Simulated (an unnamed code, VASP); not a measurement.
# Cu2PbTe2: results and run times by method

The system is a crystal of composition Cu2PbTe2. A relaxation of cell and atoms at the r²SCAN+rVV10 level (5 atoms, 6×6×6 k mesh) needed 4.0 min in the unnamed code, on 2 threads of an Intel Xeon at 2.5 GHz (Skylake/Cascade Lake).

Starting cell: 5 atoms, space group R-3m, edges of 8.104 Å, angles of 31°, 25.05 Å³ per atom. Relaxation of cell and atoms, run with the unnamed code. Settings: plane waves to 500 eV with PAW; a 6×6×6 k mesh; no spin polarisation. r²SCAN+rVV10 took 4.0 min on 2 threads of an Intel Xeon at 2.5 GHz (Skylake/Cascade Lake). Result: relaxed volume 25.56 Å³/atom, gap 0.70 eV.

Another cell: 10 atoms, edges of 16.216, 8.111 and 8.114 Å, angles of 31°, 30.9° and 31°, 25.04 Å³ per atom. Single point with forces, stress and fields on a grid, run with VASP 6.6.1. Settings: plane waves to 600 eV with PAW (Cu, Pb_d, Te); a 2×6×6 k mesh; no spin polarisation; PBEsol. Result: gap 0.18 eV, pressure 0.1 GPa, largest force 0.005 eV/Å.

The r²SCAN+rVV10 run was launched with `dft run input.yaml --threads 2 --pin off --max-ram 2211MiB --backend cpu --events-out ev --progress --plain --runs-dir out`.

Each time is the wall time of a single run on a shared host, where other jobs can slow it. The unnamed code was a development build of December 2026, and later builds may differ in speed. Gaps are read on the k mesh, which can miss the band edges. Results belong to these settings; their convergence is not shown here.
